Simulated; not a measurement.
How long does CCSD(T) take for CH5OSi?

CH5OSi has 8 atoms, and is taken here with a charge of −1 and with spin multiplicity 1. A run at the CCSD(T)/def2-TZVPPD level (210 basis functions) took 45 s, on 2 threads of an Arm Neoverse V2.

Neighbour distances: Si–C 1.77 Å, Si–H 1.55 Å, O–H 0.96 to 0.98 Å, C–H 1.09 Å. No bond of normal length joins CH3Si and H2O, which come within 2.18 Å. Single points, run with an electronic-structure code. Settings: def2-TZVPPD (210 functions). Each one ran with 2 threads of an Arm Neoverse V2.

Method     Energy (hartree)  Correlation energy (hartree)  HOMO–LUMO gap (eV)  Wall time  Notes
PBE-D4     −405.58833        –                             –                   1.9 s
r²SCAN-D4  −405.77558        –                             –                   3.4 s
B3LYP-D4   −405.90773        –                             –                   2.7 s
PBE0-D4    −405.61513        –                             4.50                2.2 s
ωB97M-V    −405.79318        –                             –                   8.5 s
CCSD(T)    −405.20783        −0.63293                      –                   45 s       7 frozen orbitals

At the same numerical settings on the same kind of machine, r²SCAN-D4 took about 1.8 times as long as PBE-D4, ωB97M-V about 4.6 times and CCSD(T) about 24 times.

The CCSD(T) run was launched with:
    dft run in.yaml --threads 2 --pin off --events-out ev --progress --plain --max-ram 4352MiB

Each time is the wall time of a single run on a shared host, where other jobs can slow it. The program was a development build of December 2026, and later builds may differ in speed. Unless noted, its times include a search for a lower state from other starts. Results belong to these settings; their convergence is not shown here.
